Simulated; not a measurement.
# The cost of calculations on CH3AlGaP

CH3AlGaP has 7 atoms, and is taken here as neutral and with spin multiplicity 1. A run at the r²SCAN-D4/def2-SVP level (97 basis functions) finished in 6.6 s, on 1 thread of an AMD EPYC (Zen 3). Every run below took under a minute.

Neighbour distances: Ga–Al 2.65 Å, Ga–C 2.33 Å, C–P 1.60 Å, Al–C 2.05 Å. No bond of normal length joins CAlGaP, H, H and H, which come within 0.81 Å. Single points, computed with an electronic-structure code. Each one ran with 1 thread of an AMD EPYC (Zen 3).

| Method | Basis | Energy (hartree) | Wall time | Notes |
| --- | --- | --- | --- | --- |
| r²SCAN-D4 | def2-SVP (97 functions) | −2547.87613 | 6.6 s | no search from other starts |
| HF | STO-3G (44 functions) | −2515.64017 | 11 s |  |

No cost ratio is given, since the runs differ in settings. A busy host probably lengthened the run of HF/STO-3G.

The r²SCAN-D4/def2-SVP run was launched with `dft run input.yaml --threads 1 --pin off --max-ram 2610MiB --events-out events.jsonl --progress --plain --runs-dir runs`.

Times are wall-clock times, each measured once on a shared host, where other jobs can slow it. The times of the program are those of a development build of December 2026. Unless noted, its times include a search for a lower state from other starts. The results hold for the settings shown, and need not be converged.
